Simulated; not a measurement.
Timings for C6H6N: PBE, PBE0 and more

C6H6N (SMILES [NH+]#CC1=CCC=C1) has 13 atoms, and is taken here with a charge of +1 and with spin multiplicity 1. A geometry optimisation at the PBE0-D4/def2-TZVP level (253 basis functions) finished in 24 s, on 4 threads of an Intel Xeon Platinum 8488C (Sapphire Rapids). Every run below took under a minute.

Neighbour distances at the start: C–N 1.17 Å, C–C 1.36 to 1.50 Å, N–H 1.02 Å, C–H 1.10 to 1.12 Å. Geometry optimisations, computed with an electronic-structure code.

Method   Basis                      Energy (hartree)  Wall time  Hardware
PBE-D4   def2-SVP (128 functions)   −286.11875        9.7 s      4 threads, Arm Neoverse V1
HF       6-31G* (117 functions)     −284.85208        8.5 s      4 threads, Arm Neoverse V1
PBE0-D4  def2-TZVP (253 functions)  −286.44089        24 s       4 threads, Intel Xeon Platinum 8488C (Sapphire Rapids)

No ratio to PBE-D4/def2-SVP is drawn for PBE0-D4/def2-TZVP, since the runs differ in hardware and settings.

The PBE0-D4/def2-TZVP run was launched with:
    dft run input.yaml --threads 4 --pin off --max-ram 10240MiB --backend cpu --events-out ev --progress --plain --runs-dir out

Each time is the wall time of a single run on a host shared with other jobs, which makes it rough. The program was a development build of December 2026, and later builds may differ in speed. Unless noted, its times include a search for a lower state from other starts. Results belong to these settings; their convergence is not shown here.
